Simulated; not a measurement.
# The cost of calculations on C4H2F2S

C4H2F2S (SMILES Fc1ccsc1F) has 9 atoms, and is taken here as neutral and with spin multiplicity 1. A run at the CCSD(T)/def2-SVP level (112 basis functions) took 11 s, on 2 threads of an Intel Xeon Platinum 8375C (Ice Lake).

Neighbour distances: C–S 1.72 to 1.73 Å, C–F 1.32 Å, C–C 1.37 to 1.42 Å, C–H 1.09 Å. Single points, computed with an electronic-structure code. Hardware for each run: 2 threads of an Intel Xeon Platinum 8375C (Ice Lake).
- MP2 (def2-TZVPP, 256 functions; 11 frozen orbitals): 7.2 s; energy −750.43372 hartree, correlation energy −1.28599 hartree
- CCSD(T) (def2-SVP, 112 functions; 11 frozen orbitals): 11 s; energy −749.65688 hartree, correlation energy −1.07513 hartree

No cost ratio is given, since the runs differ in settings.

Another geometry was used too. Neighbour distances: C–S 1.72 to 1.73 Å, C–F 1.33 to 1.34 Å, C–C 1.35 to 1.41 Å, C–H 1.07 Å. Single point, run with an electronic-structure code. Settings: def2-SVP (112 functions); no search from other starts. r²SCAN-D4 took 1.5 s on 2 threads of an Intel Xeon Platinum 8375C (Ice Lake). Result: energy −750.87331 hartree.

The CCSD(T)/def2-SVP run was launched with `dft run input.yaml --threads 2 --pin off --max-ram 4350MiB --events-out events.jsonl --progress --plain --runs-dir runs`.

Each time is the wall time of a single run on a shared host, where other jobs can slow it. The program was a development build of December 2026, and later builds may differ in speed. Unless noted, its times include a search for a lower state from other starts. Results belong to these settings; their convergence is not shown here.
